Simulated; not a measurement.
# Timings for C4H5BrF2Si: r²SCAN, CCSD(T) and more

C4H5BrF2Si (SMILES FC(F)CC#C[SiH2]Br) has 13 atoms, and is taken here as neutral and with spin multiplicity 1. A run at the CCSD(T)/def2-SVP level (159 basis functions) finished in 68 s, on 4 threads of an Arm Neoverse V1.

Neighbour distances include: Si–Br 2.25 Å, Si–C 1.83 Å, C–F 1.36 Å, C–C 1.22 to 1.53 Å. Single points, computed with an electronic-structure code. Each one ran with 4 threads of an Arm Neoverse V1.
- MP2 (def2-TZVPP, 346 functions; 20 frozen orbitals): 13 s; energy −3216.29109 hartree, correlation energy −1.51370 hartree
- CCSD(T) (def2-SVP, 159 functions; 20 frozen orbitals): 68 s; energy −3215.22353 hartree, correlation energy −1.28923 hartree

No cost ratio is given, since the runs differ in settings.

Another geometry was used too. Neighbour distances include: Si–Br 2.23 Å, Si–C 1.84 Å, C–F 1.35 Å, C–C 1.20 to 1.53 Å. Single point, computed with an electronic-structure code. Settings: def2-SVP (159 functions); no search from other starts. r²SCAN-D4 took 2.4 s on 4 threads of an Arm Neoverse V1. Result: energy −3217.87696 hartree.

The CCSD(T)/def2-SVP run was launched with `dft run input.yaml --threads 4 --pin off --max-ram 7830MiB --events-out events.jsonl --progress --plain --runs-dir runs`.

Each time is the wall time of a single run on a shared host, where other jobs can slow it. The program was a development build of December 2026, and later builds may differ in speed. Unless noted, its times include a search for a lower state from other starts. Results belong to these settings; their convergence is not shown here.
